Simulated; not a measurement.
# Timings for C30H34S4Si2: PBE, PBE0 and more

C30H34S4Si2 (SMILES Cc1cc(-c2sc(-c3sc(-c4sc(C#C[Si](C)(C)C)cc4C)cc3C)cc2C)sc1C#C[Si](C)(C)C) has 70 atoms, and is taken here as neutral and with spin multiplicity 3, which need not be its ground state. A run at the PBE0-D4/def2-SVP level (698 basis functions) took 20 s, on one NVIDIA H100 GPU and 2 threads of an AMD EPYC 7R13 (Zen 3). Every run below took under a minute.

Neighbour distances: C–S 1.74 to 1.75 Å, Si–C 1.84 to 1.88 Å, C–C 1.23 to 1.50 Å, C–H 1.09 to 1.10 Å. Single points, computed with an electronic-structure code. Settings: def2-SVP (698 functions); unrestricted; no search from other starts; density fitting. Hardware for each run: one NVIDIA H100 GPU and 2 threads of an AMD EPYC 7R13 (Zen 3).
- PBE-D4 (started from an earlier run): 12 s; energy −3331.44352 hartree
- PBE0-D4: 20 s; energy −3331.74505 hartree
- ωB97X-V: 50 s; energy −3333.17639 hartree

No ratio to PBE-D4 is drawn for PBE0-D4 or ωB97X-V, since the runs differ in settings.

The PBE0-D4 run was launched with `dft run in.yaml --threads 2 --pin off --events-out ev --progress --plain --max-ram 32768MiB --backend cuda --devices 0, --max-vram 18GiB`.

Each time is the wall time of a single run on a host shared with other jobs, which makes it rough. Other jobs may have used the GPU too. The program was a development build of December 2026, and later builds may differ in speed. The results hold for the settings shown, and need not be converged.
